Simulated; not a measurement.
What PBE and CCSD(T) cost for C3H7Cl

C3H7Cl has 11 atoms, and is taken here as neutral and with spin multiplicity 1. A run at the CCSD(T)/def2-TZVPP level (233 basis functions) finished in 78 s, on 4 threads of an Arm Neoverse V2. Every run below took under five minutes.

Neighbour distances: C–C 1.40 to 1.47 Å, C–H 1.08 to 1.25 Å. No bond of normal length joins Cl and C3H7, which come within 1.82 Å. The geometry comes from a search for a transition state. Single points, computed with an electronic-structure code. Hardware for each run: 4 threads of an Arm Neoverse V2.

Method     Basis                       Energy (hartree)  Correlation energy (hartree)  HOMO–LUMO gap (eV)  Wall time  Notes
BLYP-D4    def2-TZVPP (233 functions)  −578.66532        –                             –                   1.6 s
PBE-D4     def2-TZVPP (233 functions)  −578.37091        –                             –                   1.6 s
B97M-V     def2-TZVPP (233 functions)  −578.60303        –                             –                   6.5 s
r²SCAN-D4  def2-TZVPP (233 functions)  −578.61577        –                             –                   2.9 s
HF         STO-3G (31 functions)       −570.71298        –                             –                   0.10 s
B3LYP-D4   def2-TZVPP (233 functions)  −578.75482        –                             –                   1.9 s
PBE0-D4    def2-TZVPP (233 functions)  −578.42179        –                             4.15                2.0 s
ωB97M-V    def2-TZVPP (233 functions)  −578.61544        –                             –                   6.5 s
B2PLYP     def2-TZVPP (233 functions)  −578.46710        –                             –                   3.8 s      8 frozen orbitals
MP2        def2-QZVPP (451 functions)  −577.94401        −0.77350                      –                   15 s       8 frozen orbitals
RPA@PBE    def2-TZVPP (233 functions)  −578.32914        −1.23234                      –                   3.8 s      8 frozen orbitals
CCSD(T)    def2-TZVPP (233 functions)  −577.95471        −0.80348                      –                   78 s       8 frozen orbitals

With matching settings and hardware, B2PLYP/def2-TZVPP took about 2.5 times as long as PBE-D4/def2-TZVPP, RPA@PBE/def2-TZVPP about 2.4 times and CCSD(T)/def2-TZVPP about 50 times. No ratio to PBE-D4/def2-TZVPP is drawn for MP2/def2-QZVPP, since the runs differ in settings.

The CCSD(T)/def2-TZVPP run was launched with:
    dft run in.yaml --threads 4 --pin off --events-out ev --progress --plain --max-ram 9574MiB

Each time is the wall time of a single run on a host shared with other jobs, which makes it rough. The times of the program are those of a development build of December 2026. Unless noted, its times include a search for a lower state from other starts. Results belong to these settings; their convergence is not shown here.
